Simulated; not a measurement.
# How long does PBE0 take for CH11GeNOSi2?

CH11GeNOSi2 (SMILES CO[SiH2][N]([SiH3])[GeH3]) has 17 atoms, and is taken here as neutral and with spin multiplicity 3, which need not be its ground state. A run at the PBE0/def2-SVPD level (237 basis functions) needed 43 s, on 2 threads of an Arm Neoverse V2. Every run below took under a minute.

Neighbour distances include: Ge–N 1.86 Å, Si–O 1.66 Å, Si–N 1.74 to 1.75 Å, C–O 1.40 Å. Single point, computed with an electronic-structure code. Settings: def2-SVPD (237 functions); unrestricted. PBE0 took 43 s on 2 threads of an Arm Neoverse V2. Result: energy −2829.28291 hartree.

Another geometry was used too. Neighbour distances include: Ge–N 1.83 Å, Si–O 1.62 Å, Si–N 1.74 Å, C–O 1.39 Å. Single point, computed with an electronic-structure code. Settings: def2-SVP (165 functions); unrestricted; no search from other starts. r²SCAN-D4 took 14 s on 2 threads of an Arm Neoverse V2. Result: energy −2829.81407 hartree.

The PBE0/def2-SVPD run was launched with `dft run input.yaml --threads 2 --pin off --max-ram 5220MiB --events-out events.jsonl --progress --plain --runs-dir runs`.

Each time is the wall time of a single run on a shared host, where other jobs can slow it. The times of the program are those of a development build of December 2026. Unless noted, its times include a search for a lower state from other starts. Results belong to these settings; their convergence is not shown here.
